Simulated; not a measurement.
NaTiO2: results and run times by method

The system is a crystal of composition NaTiO2. A relaxation of cell and atoms at the HSE06 level (4 atoms, 6×6×6 k mesh) took 2.3 min, on one NVIDIA H100 GPU and 2 threads of an AMD EPYC 7R13 (Zen 3).

Starting cell: 4 atoms, space group R-3m, edges of 5.672 Å, angles of 30.8°, 10.61 Å³ per atom. Relaxations of cell and atoms, computed with an electronic-structure code.

Method  Basis        k mesh    Relaxed volume (Å³/atom)  Gap (eV)  Net moment (μB)  Wall time  Hardware                                            Notes
PBE     PAW, 420 eV  10×10×10  10.74                     none      –                29 s       1 thread, Intel Xeon at 2.3 GHz                     no spin polarisation
revPBE  PAW, 420 eV  10×10×10  11.04                     none      –                29 s       1 thread, Intel Xeon at 2.3 GHz                     no spin polarisation
r²SCAN  PAW, 500 eV  18×18×18  10.62                     none      1.00             24 min     1 thread, AMD EPYC (Zen 3)                          spin-polarised; also populations
HSE06   PAW, 420 eV  6×6×6     10.40                     none      –                2.3 min    1 × NVIDIA H100 + 2 threads, AMD EPYC 7R13 (Zen 3)  no spin polarisation; also fields on a grid
PBE0    PAW, 420 eV  6×6×6     10.38                     none      –                2.5 min    1 × NVIDIA H100 + 2 threads, AMD EPYC 7R13 (Zen 3)  no spin polarisation

No ratio to PBE is drawn for r²SCAN, HSE06 or PBE0, since the runs differ in hardware and settings.

The r²SCAN run was launched with:
    dft run input.yaml --threads 1 --pin off --max-ram 2560MiB --backend cpu --events-out ev --progress --plain --runs-dir out

Each time is the wall time of a single run on a shared host, where other jobs can slow it. Other jobs may have used the GPU too. The program was a development build of December 2026, and later builds may differ in speed. With spin, its times can include a search for a lower state. Some runs may not have reached the lowest state. The results hold for the settings shown, and need not be converged.
